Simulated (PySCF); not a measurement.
C6H7F3: results and run times by method

C6H7F3 (SMILES FC(F)(F)C12CCC1C2) has 16 atoms, and is taken here as neutral and with spin multiplicity 1. An NMR calculation at the PBE0/pcSseg-1 level (188 basis functions) finished in 44 s in PySCF, on 1 thread of an Arm Neoverse V1. Every run below took under a minute.

Neighbour distances: C–F 1.34 to 1.35 Å, C–C 1.49 to 1.54 Å, C–H 1.08 to 1.09 Å. NMR calculations, run with PySCF 2.14.0 (with in-house routines). Settings: pcSseg-1 (188 functions); density fitting. Each run used 1 thread of an Arm Neoverse V1.

Method     Mean C shielding (ppm)  Mean H shielding (ppm)  HOMO–LUMO gap (eV)  Wall time  Notes
OLYP       140.6                   30.04                   7.43                27 s       continuum solvent, chloroform
BHandHLYP  146.6                   30.28                   11.63               43 s       also field gradients
PBE0       145.4                   30.10                   9.76                44 s       also field gradients

No ratio to OLYP is drawn for BHandHLYP or PBE0, since the runs differ in settings.

Times are wall-clock times, each measured once on a shared host, where other jobs can slow it. Results belong to these settings; their convergence is not shown here.
